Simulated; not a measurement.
# Timings for CH5F2MoNO2: HF and r²SCAN

CH5F2MoNO2 has 12 atoms, and is taken here as neutral and with spin multiplicity 1. A run at the r²SCAN-D4/def2-SVP level (140 basis functions) finished in 1.9 s, on 2 threads of an Intel Xeon 6975P-C (Granite Rapids). Every run below took under ten seconds.

Neighbour distances include: Mo–F 1.78 Å, Mo–O 1.71 to 1.78 Å, Mo–N 1.81 Å, N–O 1.45 Å. No bond of normal length joins CH4FMoNO2 and HF, which come within 1.59 Å. Single points, run with an electronic-structure code. Each one ran with 2 threads of an Intel Xeon 6975P-C (Granite Rapids).
- r²SCAN-D4 (def2-SVP, 140 functions; no search from other starts; core potential): 1.9 s; energy −513.65565 hartree, HOMO–LUMO gap 1.84 eV
- HF (STO-3G, 62 functions): 0.76 s; energy −4373.74842 hartree

No ratio is drawn from the two times, since the runs differ in settings.

The r²SCAN-D4/def2-SVP run was launched with `dft run input.yaml --threads 2 --pin off --max-ram 6090MiB --events-out events.jsonl --progress --plain --runs-dir runs`.

Times are wall-clock times, each measured once on a shared host, where other jobs can slow it. The program was a development build of December 2026, and later builds may differ in speed. Unless noted, its times include a search for a lower state from other starts. Results belong to these settings; their convergence is not shown here.
